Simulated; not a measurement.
# How long does r²SCAN take for CH6CaOSi?

CH6CaOSi has 10 atoms, and is taken here as neutral and with spin multiplicity 1. A run at the r²SCAN-D4/def2-SVP level (100 basis functions) finished in 2.4 s, on 2 threads of an Arm Neoverse V1. Every run below took under ten seconds.

Neighbour distances include: Ca–Si 2.82 Å, Ca–O 1.96 Å, Ca–C 2.70 Å, Si–O 1.57 Å. Single points, run with an electronic-structure code. Each one ran with 2 threads of an Arm Neoverse V1.
- r²SCAN-D4 (def2-SVP, 100 functions; no search from other starts): 2.4 s; energy −1083.66916 hartree
- HF (STO-3G, 38 functions): 0.18 s; energy −1070.20079 hartree

No ratio is drawn from the two times, since the runs differ in settings.

The r²SCAN-D4/def2-SVP run was launched with `dft run input.yaml --threads 2 --pin off --max-ram 4350MiB --events-out events.jsonl --progress --plain --runs-dir runs`.

Each time is the wall time of a single run on a shared host, where other jobs can slow it. The times of the program are those of a development build of December 2026. Unless noted, its times include a search for a lower state from other starts. The results hold for the settings shown, and need not be converged.
